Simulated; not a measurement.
# The cost of calculations on Mg5

Mg5 has 5 atoms, and is taken here as neutral and with spin multiplicity 1. A run at the CCSD(T)/def2-TZVPP level (160 basis functions) needed 60 s, on 4 threads of an Intel Xeon at 2.6 GHz, building on an earlier run.

Neighbour distances: Mg–Mg 3.02 to 3.34 Å. Single points, computed with an electronic-structure code. Settings: no search from other starts. Each run used 4 threads of an Intel Xeon at 2.6 GHz.

| Method | Basis | Energy (hartree) | Correlation energy (hartree) | HOMO–LUMO gap (eV) | Wall time | Notes |
| --- | --- | --- | --- | --- | --- | --- |
| LDA | def2-TZVP (160 functions) | −995.68789 | – | 1.38 | 1.0 s | started from an earlier run |
| PBE | def2-TZVP (160 functions) | −999.78668 | – | 1.36 | 1.6 s | started from an earlier run |
| r²SCAN | def2-TZVP (160 functions) | −1000.24363 | – | 1.37 | 3.3 s | started from an earlier run |
| HF | STO-3G (45 functions) | −985.09334 | – | 12.03 | 0.20 s |  |
| B3LYP | def2-TZVP (160 functions) | −1000.48184 | – | 2.24 | 2.3 s | started from an earlier run |
| LC-ωPBE | def2-TZVP (160 functions) | −999.95784 | – | 5.38 | 1.9 s | started from an earlier run |
| r²SCAN0 | def2-TZVP (160 functions) | −1000.21662 | – | 2.34 | 3.9 s | started from an earlier run |
| B2PLYP | def2-TZVP (160 functions) | −1000.04948 | – | – | 3.8 s | 5 frozen orbitals; started from an earlier run |
| MP2 | def2-TZVP (160 functions) | −999.01436 | −1.00444 | – | 2.1 s | 5 frozen orbitals; started from an earlier run |
| RPA@PBE | def2-TZVP (160 functions) | −999.53068 | −1.55040 | – | 3.1 s | 5 frozen orbitals; started from an earlier run |
| CCSD(T) | def2-TZVPP (160 functions) | −999.08174 | −1.07183 | – | 60 s | 5 frozen orbitals; started from an earlier run |

No ratio to PBE/def2-TZVP is drawn for the higher levels, because of different settings or a start from an earlier run.

The CCSD(T)/def2-TZVPP run was launched with `dft run in.yaml --threads 4 --pin off --events-out ev --progress --plain --max-ram 3916MiB`.

Times are wall-clock times, each measured once on a host shared with other jobs, which makes it rough. The program was a development build of December 2026, and later builds may differ in speed. The results hold for the settings shown, and need not be converged.
